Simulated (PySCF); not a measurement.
# The cost of calculations on C6H16SSi

C6H16SSi (SMILES CSC(C)CC(C)[SiH3]) has 24 atoms, and is taken here as neutral and with spin multiplicity 1. An NMR calculation at the CAM-B3LYP/6-31G* level (152 basis functions) needed 35 s in PySCF, on 1 thread of an Intel Xeon at 2.6 GHz. Every run below took under a minute.

Neighbour distances include: C–S 1.82 to 1.84 Å, Si–C 1.91 Å, C–C 1.52 to 1.53 Å, Si–H 1.46 to 1.47 Å. NMR calculation, run with PySCF 2.14.0 (with in-house routines). Settings: 6-31G* (152 functions); density fitting. CAM-B3LYP took 35 s on 1 thread of an Intel Xeon at 2.6 GHz. Result: mean C shielding 170.3 ppm, mean H shielding 30.42 ppm, HOMO–LUMO gap 9.79 eV.

Another geometry was used too. Neighbour distances include: C–S 1.81 to 1.82 Å, Si–C 1.91 Å, C–C 1.53 to 1.56 Å, Si–H 1.45 Å. Single point, computed with PySCF 2.14.0 (with in-house routines). Settings: 6-31+G* (184 functions); density fitting. OLYP took 41 s on 1 thread of an Intel Xeon at 2.6 GHz. Result: energy −925.78668 hartree, HOMO–LUMO gap 4.12 eV, dipole 1.29 D.

Times are wall-clock times, each measured once on a shared host, where other jobs can slow it. The results hold for the settings shown, and need not be converged.
